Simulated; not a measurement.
# Timings for LuCd3: PBE and r²SCAN

The system is a periodic cell of composition LuCd3. A run at the r²SCAN level (32 atoms, 3×3×2 shifted k mesh) took 40 s, on 8 threads of an Arm Neoverse V2.

Cell: 32 atoms, space group Cmcm, edges of 8.709, 8.709 and 10.619 Å, angles of 90°, 90° and 112.7°, 23.21 Å³ per atom. Single point with forces and stress, computed with an electronic-structure code. Settings: plane waves to 420 eV with PAW; a 3×3×2 shifted k mesh; no spin polarisation. PBE took 4.8 s on 8 threads of an AMD EPYC 9R45 (Zen 5). Result: no gap, pressure 0.0 GPa, largest force 0.040 eV/Å.

Another cell: 32 atoms, space group Cmcm, edges of 8.599, 8.599 and 10.529 Å, angles of 90°, 90° and 112.6°, 22.45 Å³ per atom. Single point with forces, stress and fields on a grid, computed with an electronic-structure code. Settings: plane waves to 500 eV with PAW; a 3×3×2 shifted k mesh; no spin polarisation. r²SCAN took 40 s on 8 threads of an Arm Neoverse V2. Result: no gap, pressure 0.0 GPa, largest force 0.055 eV/Å.

The r²SCAN run was launched with `dft run input.yaml --threads 8 --pin off --max-ram 14336MiB --backend cpu --events-out ev --progress --plain --runs-dir out`.

Times are wall-clock times, each measured once on a shared host, where other jobs can slow it. The times of the program are those of a development build of December 2026. The results hold for the settings shown, and need not be converged.
